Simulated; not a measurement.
# Timings for Al3Sb3H12: PBE, RPA@PBE and more

Al3Sb3H12 has 18 atoms, and is taken here as neutral and with spin multiplicity 1. A run at the RPA@PBE/def2-TZVP level (333 basis functions) needed 26 s, on 4 threads of an Arm Neoverse V1, building on an earlier run.

Neighbour distances include: Sb–Sb 2.85 Å, Al–Sb 2.68 to 3.22 Å, Al–Al 2.66 Å, Sb–H 1.74 to 1.84 Å. Single points, run with an electronic-structure code. Settings: def2-TZVP (333 functions); no search from other starts; core potential; started from an earlier run. Each run used 4 threads of an Arm Neoverse V1.

| Method | Energy (hartree) | Correlation energy (hartree) | HOMO–LUMO gap (eV) | Dipole (D) | Wall time | Notes |
| --- | --- | --- | --- | --- | --- | --- |
| PBE-D4 | −1454.87123 | – | 2.84 | – | 7.5 s |  |
| r²SCAN-D4 | −1455.50157 | – | 3.18 | – | 14 s |  |
| HF | −1450.53229 | – | 9.45 | – | 19 s |  |
| PBE0-D4 | −1454.98424 | – | 4.49 | 2.53 | 24 s | also forces |
| r²SCAN0-D4 | −1455.39653 | – | 4.71 | – | 23 s |  |
| PBE-QIDH | −1454.08122 | – | – | – | 25 s | 27 frozen orbitals |
| MP2 | −1451.86462 | −1.33232 | – | – | 17 s | 27 frozen orbitals |
| RPA@PBE | −1452.51324 | −2.09164 | – | – | 26 s | 27 frozen orbitals |

No ratio to PBE-D4 is drawn for the higher levels, because of different settings or a start from an earlier run.

The RPA@PBE run was launched with `dft run in.yaml --threads 4 --pin off --events-out ev --progress --plain --max-ram 4787MiB`.

Each time is the wall time of a single run on a host shared with other jobs, which makes it rough. The times of the program are those of a development build of December 2026. Results belong to these settings; their convergence is not shown here.
